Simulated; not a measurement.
# Timings for MnAl47O72: PBEsol and HSE06

The system is a supercell of composition MnAl47O72 with a charge of +2 per cell. A run at the HSE06 level (120 atoms, 1×1×1 shifted k mesh) finished in 2.0 min, on one NVIDIA GB300 GPU and 8 threads of an Arm Neoverse V2. Every run below took under five minutes.

Cell: 120 atoms, edges of 9.548, 9.548 and 13.014 Å, angles of 90°, 90° and 120°, 8.56 Å³ per atom. Single point with forces, populations and analysis of states, run with an electronic-structure code. Settings: plane waves to 420 eV with PAW; a 1×1×1 shifted k mesh; spin-polarised; symmetry off. HSE06 took 2.0 min on one NVIDIA GB300 GPU and 8 threads of an Arm Neoverse V2. Result: gap 0.35 eV, largest force 0.470 eV/Å, net moment 2.00 μB.

Starting cell: 120 atoms, edges of 9.548, 9.548 and 13.014 Å, angles of 90°, 90° and 120°, 8.56 Å³ per atom. Its atoms' positions may differ from those above. Relaxation of the atoms, computed with an electronic-structure code. Further output: populations. Settings: plane waves to 420 eV with PAW; a 1×1×1 shifted k mesh; no spin polarisation; symmetry off. PBEsol took 14 s on one NVIDIA GB300 GPU and 8 threads of an Arm Neoverse V2. Result: no gap.

The HSE06 run was launched with `dft run in.yaml --threads 8 --pin off --max-ram 118750MiB --runs-dir r --events-out ev --progress --plain --backend cuda --devices 0,`.

Each time is the wall time of a single run on a host shared with other jobs, which makes it rough. Other jobs may have used the GPU too. The program was a development build of December 2026, and later builds may differ in speed. With spin, its times can include a search for a lower state. Gaps lie between the cell's highest filled and lowest empty level on the k mesh. The 1×1×1 mesh is coarse, and a denser one would cost more. Results belong to these settings; their convergence is not shown here.
